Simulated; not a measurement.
# Timings for TiMo23S47: r²SCAN and HSE06

The system is a supercell of composition TiMo23S47 with a charge of +2 per cell. A run at the HSE06 level (71 atoms, 1×1×1 shifted k mesh) finished in 23 s, on one NVIDIA H100 GPU and 4 threads of an AMD EPYC 7R13 (Zen 3).

Cell: 71 atoms, edges of 10.816, 10.816 and 12.083 Å, angles of 90°, 90° and 120°, 17.24 Å³ per atom. Single points with forces, computed with an electronic-structure code. Settings: a 1×1×1 shifted k mesh; no spin polarisation. Each one ran with one NVIDIA H100 GPU and 4 threads of an AMD EPYC 7R13 (Zen 3).

| Method | Basis | Gap (eV) | Largest force (eV/Å) | Wall time |
| --- | --- | --- | --- | --- |
| r²SCAN | PAW (an earlier set), 500 eV | 0.19 | 0.225 | 4.0 s |
| HSE06 | PAW (an earlier set), 420 eV | – | 0.585 | 23 s |

No cost ratio is given, since the runs differ in settings. At one k point in this cell, the results of HSE06 may be off.

Each time is the wall time of a single run on a shared host, where other jobs can slow it. Other jobs may have used the GPU too. The program was a development build of December 2026, and later builds may differ in speed. Gaps lie between the cell's highest filled and lowest empty level on the k mesh. Results belong to these settings; their convergence is not shown here.
